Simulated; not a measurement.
# GePHCl at 11 levels of theory: results, times and hardware

GePHCl has 4 atoms, and is taken here as neutral and with spin multiplicity 6, which need not be its ground state. A run at the CCSDT(Q)/cc-pVDZ level (68 basis functions) needed 5.9 min, on 1 thread of an Arm Neoverse V2.

Neighbour distances: Ge–Cl 2.18 Å, Ge–P 2.40 Å, P–H 1.43 Å. Single points, run with an electronic-structure code. Settings: cc-pVDZ (68 functions); unrestricted. Hardware for each run: 1 thread of an Arm Neoverse V2.

| Method | Energy (hartree) | Correlation energy (hartree) | Wall time | Notes |
| --- | --- | --- | --- | --- |
| BLYP | −2878.89410 | – | 8.5 s |  |
| PBE | −2878.18810 | – | 9.5 s |  |
| r²SCAN | −2878.78539 | – | 19 s |  |
| HF | −2875.93534 | – | 10 s |  |
| B3LYP | −2878.91661 | – | 11 s |  |
| PBE0 | −2878.30699 | – | 10 s |  |
| ωB97M-V | −2878.67380 | – | 38 s |  |
| B2PLYP | −2878.14182 | – | 11 s | 24 frozen orbitals |
| RPA@PBE | −2876.39099 | −0.51157 | 15 s | 24 frozen orbitals |
| CCSD(T) | −2876.25110 | −0.31576 | 34 s | 24 frozen orbitals |
| CCSDT(Q) | −2876.25373 | −0.31838 | 5.9 min | 24 frozen orbitals |

No ratio to PBE is drawn for the higher levels, because of searches for a lower state. CCSDT(Q) lies 2.63 millihartree below CCSD(T).

The CCSDT(Q) run was launched with `dft run in.yaml --threads 1 --pin off --events-out ev --progress --plain --max-ram 2393MiB`.

Each time is the wall time of a single run on a shared host, where other jobs can slow it. The program was a development build of December 2026, and later builds may differ in speed. Unless noted, its times include a search for a lower state from other starts. The results hold for the settings shown, and need not be converged.
